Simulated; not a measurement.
Timings for CuBSiNH2: PBE0, CCSD(T) and more

CuBSiNH2 has 6 atoms, and is taken here with a charge of −1 and with spin multiplicity 1. A run at the CCSD(T)/def2-SVPD level (114 basis functions) needed 29 s, on 2 threads of an Intel Xeon at 2.5 GHz (Skylake/Cascade Lake).

Neighbour distances include: Cu–Si 2.25 Å, Cu–B 2.44 Å, B–Si 2.01 Å, B–N 1.29 Å. Single points, run with an electronic-structure code. Each one ran with 2 threads of an Intel Xeon at 2.5 GHz (Skylake/Cascade Lake).

Method   Basis                        Energy (hartree)  Correlation energy (hartree)  HOMO–LUMO gap (eV)  Wall time  Notes
PBE0     def2-TZVPD (183 functions)   −2010.42953       –                             3.22                13 s       also forces
MP2      def2-TZVPPD (223 functions)  −2009.50356       −1.32237                      –                   14 s       12 frozen orbitals
CCSD(T)  def2-SVPD (114 functions)    −2008.57517       −0.80686                      –                   29 s       12 frozen orbitals

No ratio to PBE0/def2-TZVPD is drawn for MP2/def2-TZVPPD or CCSD(T)/def2-SVPD, since the runs differ in settings.

The CCSD(T)/def2-SVPD run was launched with:
    dft run input.yaml --threads 2 --pin off --max-ram 4350MiB --events-out events.jsonl --progress --plain --runs-dir runs

Each time is the wall time of a single run on a host shared with other jobs, which makes it rough. The times of the program are those of a development build of December 2026. Unless noted, its times include a search for a lower state from other starts. The results hold for the settings shown, and need not be converged.
